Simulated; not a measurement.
# The cost of calculations on CH2BNO2

CH2BNO2 (SMILES N#COBO) has 7 atoms, and is taken here as neutral and with spin multiplicity 1. A run at the CCSD(T)/def2-TZVPP level (183 basis functions) needed 66 s, on 2 threads of an Arm Neoverse V1.

Neighbour distances include: C–O 1.28 Å, C–N 1.15 Å, B–O 1.34 to 1.40 Å, O–H 0.96 Å. Single points, run with an electronic-structure code. Each one ran with 2 threads of an Arm Neoverse V1.

| Method | Basis | Energy (hartree) | Correlation energy (hartree) | HOMO–LUMO gap (eV) | Dipole (D) | Wall time | Notes |
| --- | --- | --- | --- | --- | --- | --- | --- |
| BLYP-D4 | def2-TZVPP (183 functions) | −269.48845 | – | 5.97 | – | 2.0 s |  |
| revPBE-D4 | def2-TZVPP (183 functions) | −269.45962 | – | 6.04 | – | 1.9 s |  |
| B97M-V | def2-TZVPP (183 functions) | −269.48439 | – | 6.64 | – | 8.0 s |  |
| r²SCAN-D4 | def2-TZVPP (183 functions) | −269.38643 | – | 6.66 | 5.15 | 4.3 s | also forces |
| HSE06-D4 | def2-TZVPP (183 functions) | −269.21170 | – | 7.65 | – | 2.7 s |  |
| PBE0-D4 | def2-TZVPP (183 functions) | −269.22471 | – | 8.44 | – | 2.5 s |  |
| r²SCAN0-D4 | def2-TZVPP (183 functions) | −269.34574 | – | 8.88 | – | 4.5 s |  |
| PBE-QIDH | def2-TZVPP (183 functions) | −269.18204 | – | – | – | 4.8 s | 5 frozen orbitals |
| MP2 | 6-31++G** (102 functions) | −268.69859 | −0.72421 | – | – | 0.90 s | 5 frozen orbitals |
| RPA@PBE | def2-TZVPP (183 functions) | −269.39910 | −1.37656 | – | – | 4.7 s | 5 frozen orbitals |
| CCSD(T) | def2-TZVPP (183 functions) | −269.02092 | −0.94350 | – | – | 66 s | 5 frozen orbitals |

With matching settings and hardware, PBE-QIDH/def2-TZVPP took about 2.4 times as long as BLYP-D4/def2-TZVPP, RPA@PBE/def2-TZVPP about 2.3 times and CCSD(T)/def2-TZVPP about 33 times. No ratio to BLYP-D4/def2-TZVPP is drawn for r²SCAN-D4/def2-TZVPP or MP2/6-31++G**, since the runs differ in settings.

The CCSD(T)/def2-TZVPP run was launched with `dft run in.yaml --threads 2 --pin off --events-out ev --progress --plain --max-ram 4352MiB`.

Times are wall-clock times, each measured once on a shared host, where other jobs can slow it. The program was a development build of December 2026, and later builds may differ in speed. Unless noted, its times include a search for a lower state from other starts. The results hold for the settings shown, and need not be converged.
